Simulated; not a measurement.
# CrS2Cl2 at 3 levels of theory: results, times and hardware

CrS2Cl2 has 5 atoms, and is taken here with a charge of −1 and with spin multiplicity 2. A run at the PBE0-D4/def2-TZVPD level (232 basis functions) took 27 s, on 4 threads of an Arm Neoverse V1, building on an earlier run. Every run below took under a minute.

Neighbour distances: Cr–Cl 2.11 Å, Cr–S 1.97 Å. Single points, run with an electronic-structure code. Settings: def2-TZVPD (232 functions); unrestricted; no search from other starts; started from an earlier run. Each run used 4 threads of an Arm Neoverse V1.

| Method | Energy (hartree) | Wall time |
| --- | --- | --- |
| PBE-D4 | −2760.66952 | 8.0 s |
| r²SCAN-D4 | −2761.45052 | 20 s |
| PBE0-D4 | −2760.75335 | 27 s |

No ratio to PBE-D4 is drawn for r²SCAN-D4 or PBE0-D4, because of a start from an earlier run. ⟨S²⟩ of the unrestricted determinant reaches 1.06, against 0.75 for a pure spin state.

The PBE0-D4 run was launched with `dft run in.yaml --threads 4 --pin off --events-out ev --progress --plain --max-ram 3916MiB`.

Times are wall-clock times, each measured once on a shared host, where other jobs can slow it. The program was a development build of December 2026, and later builds may differ in speed. Results belong to these settings; their convergence is not shown here.
